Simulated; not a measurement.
# The cost of calculations on CH5ClFSi2

CH5ClFSi2 (SMILES C[SiH+][SiH](F)Cl) has 10 atoms, and is taken here with a charge of +1 and with spin multiplicity 1. A run at the r²SCAN-D4/def2-SVP level (107 basis functions) took 1.3 s, on 2 threads of an Intel Xeon 6975P-C (Granite Rapids). Every run below took under ten seconds.

Neighbour distances include: Si–Cl 1.97 Å, Si–Si 2.38 Å, Si–F 1.61 Å, Si–C 1.88 Å. Single points, computed with an electronic-structure code. Hardware for each run: 2 threads of an Intel Xeon 6975P-C (Granite Rapids).
- r²SCAN-D4 (def2-SVP, 107 functions; no search from other starts): 1.3 s; energy −1179.34620 hartree, HOMO–LUMO gap 3.01 eV
- HF (STO-3G, 42 functions): 0.16 s; energy −1164.01329 hartree

No ratio is drawn from the two times, since the runs differ in settings.

The r²SCAN-D4/def2-SVP run was launched with `dft run input.yaml --threads 2 --pin off --max-ram 4350MiB --events-out events.jsonl --progress --plain --runs-dir runs`.

Times are wall-clock times, each measured once on a host shared with other jobs, which makes it rough. The times of the program are those of a development build of December 2026. Unless noted, its times include a search for a lower state from other starts. The results hold for the settings shown, and need not be converged.
